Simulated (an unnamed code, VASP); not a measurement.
# Timings for YPo: PBE, B3LYP and more

The system is a crystal of composition YPo. A run at the B3LYP-D3(BJ) level (2 atoms, 4×4×4 k mesh) needed 32 min in VASP, with 1 MPI rank on an AMD EPYC 7R13 (Zen 3).

Cell: 2 atoms, space group Fm-3m, edges of 4.420 Å, angles of 60°, 30.53 Å³ per atom. Single points, computed with VASP 6.6.1. Settings: no spin polarisation.

| Method | Basis | k mesh | Gap (eV) | Pressure (GPa) | Wall time | Hardware |
| --- | --- | --- | --- | --- | --- | --- |
| LDA | PAW (Po_d, Y_sv), 520 eV | 10×10×10 | none | −1.6 | 43 s | 1 MPI rank, Intel Xeon Platinum 8488C (Sapphire Rapids) |
| PBE | PAW (Po_d, Y_sv), 520 eV | 10×10×10 | none | 2.6 | 52 s | 1 MPI rank, Intel Xeon Platinum 8488C (Sapphire Rapids) |
| r²SCAN | PAW (Po_d, Y_sv), 520 eV | 10×10×10 | none | 2.5 | 2.8 min | 1 MPI rank, Intel Xeon Platinum 8488C (Sapphire Rapids) |
| B3LYP-D3(BJ) | PAW (Po_d, Y_sv), 400 eV | 4×4×4 | none | −1.0 | 32 min | 1 MPI rank, AMD EPYC 7R13 (Zen 3) |

No ratio to PBE is drawn for r²SCAN or B3LYP-D3(BJ), since the runs differ in hardware or settings. The times of r²SCAN and B3LYP-D3(BJ) include a first step with PBE, which took 42 s and 8.5 s. A busy host probably lengthened the runs of LDA, r²SCAN and B3LYP-D3(BJ).

The cell is the same as above. Single points with forces and stress, run with the unnamed code. Settings: plane waves to 600 eV with PAW; no spin polarisation.

| Method | k mesh | Gap (eV) | Pressure (GPa) | Hardware | Notes |
| --- | --- | --- | --- | --- | --- |
| PBE | 8×8×8 | none | 2.8 | 4 threads, Arm Neoverse V1 |  |
| r²SCAN-D3(BJ)-ATM | 8×8×8 | none | 1.7 | 4 threads, Arm Neoverse V1 |  |
| B3LYP-D3(BJ) | 4×4×4 | none | −0.7 | 2 threads, Arm Neoverse V2 | also Bader charges and populations |

No ratio to PBE is drawn for r²SCAN-D3(BJ)-ATM or B3LYP-D3(BJ), because of different hardware or settings or possibly different loads on the hosts.

Each step of the B3LYP-D3(BJ) (VASP) run was launched with `mpirun -np 1 vasp_std > vasp.out`.

Each time is the wall time of a single run on a shared host, where other jobs can slow it. Results belong to these settings; their convergence is not shown here.
